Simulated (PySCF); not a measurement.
# C5H4N2S at 2 levels of theory: results, times and hardware

C5H4N2S (SMILES Cc1cc(C#N)sn1) has 12 atoms, and is taken here as neutral and with spin multiplicity 1. A run at the PBE0/def2-SVP level (136 basis functions) needed 6.9 s in PySCF, on 1 thread of an Arm Neoverse V1. Every run below took under a minute.

Neighbour distances include: N–S 1.62 Å, C–S 1.74 Å, C–N 1.15 to 1.31 Å, C–C 1.38 to 1.49 Å. NMR calculation with field gradients, run with PySCF 2.14.0 (with in-house routines). Settings: pcSseg-1 (163 functions); density fitting; continuum solvent, methanol. WP04 took 20 s on 1 thread of an Arm Neoverse V1. Result: mean C shielding 54.2 ppm, mean H shielding 27.88 ppm, HOMO–LUMO gap 4.70 eV.

The geometry is the same as above. Single point, computed with PySCF 2.14.0 (with in-house routines). Settings: def2-SVP (136 functions); density fitting; continuum solvent, methanol. PBE0 took 6.9 s on 1 thread of an Arm Neoverse V1. Result: energy −699.77362 hartree, HOMO–LUMO gap 5.72 eV, dipole 4.28 D.

Each time is the wall time of a single run on a shared host, where other jobs can slow it. Results belong to these settings; their convergence is not shown here.
